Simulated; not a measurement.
# Timings for NaTe: PBE and r²SCAN

The system is a crystal of composition NaTe. A run at the r²SCAN level (6 atoms, 6×6×4 k mesh) finished in 27 s, on 1 thread of an Arm Neoverse V2. Every run below took under five minutes.

Starting cell: 6 atoms, space group P3_112, edges of 4.934, 4.934 and 9.329 Å, angles of 90°, 90° and 120°, 32.77 Å³ per atom. Relaxation of cell and atoms, computed with an electronic-structure code. Settings: plane waves to 420 eV with PAW; a 6×6×4 k mesh; no spin polarisation. PBE took 72 s on 1 thread of an Arm Neoverse V2. Result: relaxed volume 32.88 Å³/atom, no gap.

Another cell: 6 atoms, space group P-6m2, edges of 4.886, 4.886 and 9.543 Å, angles of 90°, 90° and 120°, 32.88 Å³ per atom. Single point with forces and stress, computed with an electronic-structure code. Settings: plane waves to 500 eV with PAW; a 6×6×4 k mesh; no spin polarisation. r²SCAN took 27 s on 1 thread of an Arm Neoverse V2. Result: no gap, pressure −0.6 GPa.

The r²SCAN run was launched with `dft run input.yaml --threads 1 --pin off --max-ram 2560MiB --backend cpu --events-out ev --progress --plain --runs-dir out`.

Times are wall-clock times, each measured once on a host shared with other jobs, which makes it rough. The program was a development build of December 2026, and later builds may differ in speed. The results hold for the settings shown, and need not be converged.
